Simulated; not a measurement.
# C4H5BBrN at 3 levels of theory: results, times and hardware

C4H5BBrN (SMILES Bc1cc(Br)c[nH]1) has 12 atoms, and is taken here as neutral and with spin multiplicity 1. A run at the CCSD(T)/def2-SVP level (141 basis functions) finished in 85 s, on 2 threads of an Intel Xeon at 2.5 GHz (Skylake/Cascade Lake). Every run below took under five minutes.

Neighbour distances include: C–Br 1.88 Å, C–N 1.35 to 1.39 Å, C–C 1.40 to 1.41 Å, B–C 1.51 Å. Single points, run with an electronic-structure code. Each one ran with 2 threads of an Intel Xeon at 2.5 GHz (Skylake/Cascade Lake).
- MP2 (def2-TZVPP, 304 functions; 15 frozen orbitals): 44 s; energy −2807.20722 hartree, correlation energy −1.21395 hartree
- CCSD(T) (def2-SVP, 141 functions; 15 frozen orbitals): 85 s; energy −2806.49710 hartree, correlation energy −1.07602 hartree

No cost ratio is given, since the runs differ in settings.

Another geometry was used too. Neighbour distances include: C–Br 1.89 Å, C–N 1.34 to 1.38 Å, C–C 1.38 to 1.40 Å, B–C 1.52 Å. Single point, run with an electronic-structure code. Settings: def2-SVP (141 functions); no search from other starts. r²SCAN-D4 took 4.8 s on 2 threads of an Intel Xeon at 2.5 GHz (Skylake/Cascade Lake). Result: energy −2808.54523 hartree, HOMO–LUMO gap 3.62 eV.

The CCSD(T)/def2-SVP run was launched with `dft run input.yaml --threads 2 --pin off --max-ram 5220MiB --events-out events.jsonl --progress --plain --runs-dir runs`.

Each time is the wall time of a single run on a host shared with other jobs, which makes it rough. The times of the program are those of a development build of December 2026. Unless noted, its times include a search for a lower state from other starts. The results hold for the settings shown, and need not be converged.
